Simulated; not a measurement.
# Timings for In4P3N: PBE, HSE06 and more

The system is a crystal of composition In4P3N. A run at the HSE06 level (8 atoms, 2×4×2 k mesh) took 1.9 min, on 4 threads of an Arm Neoverse V1. Every run below took under five minutes.

Cell: 8 atoms, space group Pm, edges of 6.570, 3.999 and 6.966 Å, angles of 90°, 90.3° and 90°, 22.88 Å³ per atom. Single points with forces, stress and bands on a path, computed with an electronic-structure code. Settings: no spin polarisation. Each one ran with 4 threads of an Arm Neoverse V1.
- PBE (plane waves to 420 eV with PAW; 4×6×4 mesh; also fields on a grid): 24 s; no gap, pressure 2.0 GPa, largest force 0.056 eV/Å
- r²SCAN (plane waves to 500 eV with PAW; 4×6×4 mesh): 22 s; gap 0.14 eV, pressure 0.0 GPa, largest force 0.000 eV/Å
- HSE06 (plane waves to 420 eV with PAW; 2×4×2 mesh): 1.9 min; gap 0.21 eV, pressure −0.2 GPa, largest force 0.170 eV/Å

No ratio to PBE is drawn for r²SCAN or HSE06, since the runs differ in settings.

Starting cell: 8 atoms, space group Pm, edges of 6.626, 4.040 and 7.032 Å, angles of 90°, 90.3° and 90°, 23.53 Å³ per atom. Relaxation of cell and atoms, computed with an electronic-structure code. Settings: plane waves to 500 eV with PAW; a 4×6×4 k mesh; no spin polarisation. r²SCAN took 91 s on 4 threads of an Arm Neoverse V1. Result: relaxed volume 22.88 Å³/atom, gap 0.14 eV.

The HSE06 run was launched with `dft run input.yaml --threads 4 --pin off --max-ram 6451MiB --backend cpu --events-out ev --progress --plain --runs-dir out`.

Each time is the wall time of a single run on a host shared with other jobs, which makes it rough. The times of the program are those of a development build of December 2026. Gaps are read on the k mesh, which can miss the band edges. Results belong to these settings; their convergence is not shown here.
